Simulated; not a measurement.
# Timings for Ca2CdSe3: PBE and r²SCAN

The system is a crystal of composition Ca2CdSe3. A run at the r²SCAN level (6 atoms, 8×8×8 k mesh) needed 34 s, on 2 threads of an Arm Neoverse V2.

Cell: 6 atoms, space group I4/mmm, edges of 9.256 Å, angles of 154.1°, 154.1° and 36.9°, 25.12 Å³ per atom. Single points with forces, stress and bands on a path, run with an electronic-structure code. Settings: an 8×8×8 k mesh; no spin polarisation. Each one ran with 2 threads of an Arm Neoverse V2.
- PBE (plane waves to 420 eV with PAW): 18 s; gap 0.88 eV, pressure 1.0 GPa, largest force 0.044 eV/Å
- r²SCAN (plane waves to 500 eV with PAW): 34 s; gap 1.41 eV, pressure 0.0 GPa, largest force 0.001 eV/Å

No ratio is drawn from the two times, since the runs differ in settings.

The r²SCAN run was launched with `dft run input.yaml --threads 2 --pin off --max-ram 3686MiB --backend cpu --events-out ev --progress --plain --runs-dir out`.

Each time is the wall time of a single run on a shared host, where other jobs can slow it. The program was a development build of December 2026, and later builds may differ in speed. Gaps are read on the k mesh, which can miss the band edges. Results belong to these settings; their convergence is not shown here.
